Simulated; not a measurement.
The cost of calculations on Si3H6O

Si3H6O (SMILES [SiH][SiH2]O[SiH3]) has 10 atoms, and is taken here as neutral and with spin multiplicity 1. A run at the r²SCAN-D4/def2-SVP level (98 basis functions) took 3.6 s, on 2 threads of an AMD EPYC (Zen 3).

Neighbour distances: Si–Si 2.27 Å, Si–O 1.61 to 1.66 Å, Si–H 1.46 to 1.51 Å. Single points, run with an electronic-structure code. Each one ran with 2 threads of an AMD EPYC (Zen 3).

Method     Basis                    Energy (hartree)  Wall time  Notes
r²SCAN-D4  def2-SVP (98 functions)  −946.82734        3.6 s      no search from other starts
HF         STO-3G (38 functions)    −934.08586        0.49 s

No ratio is drawn from the two times, since the runs differ in settings.

The r²SCAN-D4/def2-SVP run was launched with:
    dft run input.yaml --threads 2 --pin off --max-ram 4350MiB --events-out events.jsonl --progress --plain --runs-dir runs

Each time is the wall time of a single run on a host shared with other jobs, which makes it rough. The times of the program are those of a development build of December 2026. Unless noted, its times include a search for a lower state from other starts. The results hold for the settings shown, and need not be converged.
